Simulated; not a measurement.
# How long does CCSD(T) take for C2H7AlBe?

C2H7AlBe (SMILES [CH3][Be][CH2][AlH2]) has 11 atoms, and is taken here as neutral and with spin multiplicity 1. A run at the CCSD(T)/def2-TZVP level (160 basis functions) finished in 23 s, on 2 threads of an Arm Neoverse V1.

Neighbour distances: Al–C 1.94 Å, Be–C 1.66 to 1.68 Å, Al–H 1.59 Å, C–H 1.11 Å. Single points, computed with an electronic-structure code. Hardware for each run: 2 threads of an Arm Neoverse V1.
- PBE0 (def2-TZVPD, 202 functions; also forces): 5.1 s; energy −337.38582 hartree, HOMO–LUMO gap 6.50 eV, dipole 1.08 D
- CCSD(T) (def2-TZVP, 160 functions; 7 frozen orbitals): 23 s; energy −336.96490 hartree, correlation energy −0.56308 hartree

No ratio is drawn from the two times, since the runs differ in settings.

Another geometry was used too. Neighbour distances: Al–C 1.97 Å, Be–C 1.70 to 1.73 Å, Al–H 1.55 to 1.56 Å, C–H 1.09 to 1.10 Å. Single point, run with an electronic-structure code. Settings: def2-SVP (90 functions); no search from other starts. r²SCAN-D4 took 1.4 s on 2 threads of an Arm Neoverse V1. Result: energy −337.34148 hartree.

The CCSD(T)/def2-TZVP run was launched with `dft run input.yaml --threads 2 --pin off --max-ram 4350MiB --events-out events.jsonl --progress --plain --runs-dir runs`.

Each time is the wall time of a single run on a host shared with other jobs, which makes it rough. The times of the program are those of a development build of December 2026. Unless noted, its times include a search for a lower state from other starts. The results hold for the settings shown, and need not be converged.
